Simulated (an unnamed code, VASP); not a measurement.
# How long does HSE06 take for Si?

The system is a periodic cell of composition Si. A relaxation of cell and atoms at the HSE06 level (1 atom, 5×7×6 k mesh) took 74 min in VASP, with 1 MPI rank on an Intel Xeon Platinum 8559C (Emerald Rapids).

Starting cell: 1 atom, space group P-1, edges of 2.765, 2.307 and 2.655 Å, angles of 60.6°, 73.2° and 67°, 13.49 Å³ per atom. Relaxations of cell and atoms, run with VASP 6.6.1. Settings: no spin polarisation.

| Method | Basis | k mesh | Relaxed volume (Å³/atom) | Gap (eV) | Wall time | Hardware |
| --- | --- | --- | --- | --- | --- | --- |
| r²SCAN | PAW (Si), 600 eV | 10×14×11 | 14.25 | none | 22 min | 1 MPI rank, Intel Xeon Platinum 8488C (Sapphire Rapids) |
| HSE06 | PAW (Si), 500 eV | 5×7×6 | 14.42 | none | 74 min | 1 MPI rank, Intel Xeon Platinum 8559C (Emerald Rapids) |

No ratio is drawn from the two times, since the runs differ in hardware and settings. The time of HSE06 includes a first relaxation with PBE, which took 1.9 min.

The cell is the same as at the start above. Single points with forces and stress, run with the unnamed code. Settings: plane waves to 420 eV with PAW; no spin polarisation.

| Method | k mesh | Gap (eV) | Pressure (GPa) | Hardware | Notes |
| --- | --- | --- | --- | --- | --- |
| PBE | 10×14×11 | none | 15.1 | 1 thread, Intel Xeon at 2.3 GHz | also fields on a grid |
| PBE0 | 5×7×6 | none | 11.3 | 1 × NVIDIA H100 + 2 threads, AMD EPYC 7R13 (Zen 3) |  |

Each step of the HSE06 run was launched with `mpirun -np 1 vasp_std > vasp.out`.

Times are wall-clock times, each measured once on a host shared with other jobs, which makes it rough. The unnamed code was a development build of December 2026. The 5×7×6 mesh is coarse, and a denser one would cost more. The results hold for the settings shown, and need not be converged.
